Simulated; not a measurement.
# C2H5BFGa: results and run times by method

C2H5BFGa has 10 atoms, and is taken here as neutral and with spin multiplicity 1. A run at the r²SCAN-D4/def2-SVP level (113 basis functions) finished in 1.9 s, on 2 threads of an Arm Neoverse V2. Every run below took under ten seconds.

Neighbour distances include: Ga–F 1.81 Å, C–C 1.34 Å, B–C 1.54 Å, C–H 1.08 to 1.09 Å. No bond of normal length joins C2H5B and GaF, which come within 3.15 Å. Single points, computed with an electronic-structure code. Hardware for each run: 2 threads of an Arm Neoverse V2.

| Method | Basis | Energy (hartree) | Wall time | Notes |
| --- | --- | --- | --- | --- |
| r²SCAN-D4 | def2-SVP (113 functions) | −2128.23777 | 1.9 s | no search from other starts |
| HF | STO-3G (43 functions) | −2100.89032 | 0.74 s |  |

No ratio is drawn from the two times, since the runs differ in settings.

The r²SCAN-D4/def2-SVP run was launched with `dft run input.yaml --threads 2 --pin off --max-ram 4350MiB --events-out events.jsonl --progress --plain --runs-dir runs`.

Each time is the wall time of a single run on a shared host, where other jobs can slow it. The program was a development build of December 2026, and later builds may differ in speed. Unless noted, its times include a search for a lower state from other starts. The results hold for the settings shown, and need not be converged.
